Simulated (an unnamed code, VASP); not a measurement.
# How long does r²SCAN take for Rb2PtP2?

The system is a crystal of composition Rb2PtP2. A relaxation of cell and atoms at the r²SCAN+rVV10 level (10 atoms, 6×6×2 k mesh) took 57 s in the unnamed code, on 4 threads of an Arm Neoverse V1.

Starting cell: 10 atoms, space group P6_3/mmc, edges of 4.026, 4.026 and 20.195 Å, angles of 90°, 90° and 120°, 28.35 Å³ per atom. Relaxation of cell and atoms, run with the unnamed code. Settings: plane waves to 500 eV with PAW; a 6×6×2 k mesh; no spin polarisation. r²SCAN+rVV10 took 57 s on 4 threads of an Arm Neoverse V1. Result: relaxed volume 28.52 Å³/atom, no gap.

The cell is the same as at the start above. Single point with forces and stress, run with VASP 6.6.1. Settings: plane waves to 500 eV with PAW (P, Pt, Rb_sv); a 6×6×2 k mesh; no spin polarisation. PBEsol result: no gap, pressure 0.1 GPa.

The r²SCAN+rVV10 run was launched with `dft run input.yaml --threads 4 --pin off --max-ram 4608MiB --backend cpu --events-out ev --progress --plain --runs-dir out`.

Each time is the wall time of a single run on a shared host, where other jobs can slow it. The times of the unnamed code are those of a development build of December 2026. Results belong to these settings; their convergence is not shown here.
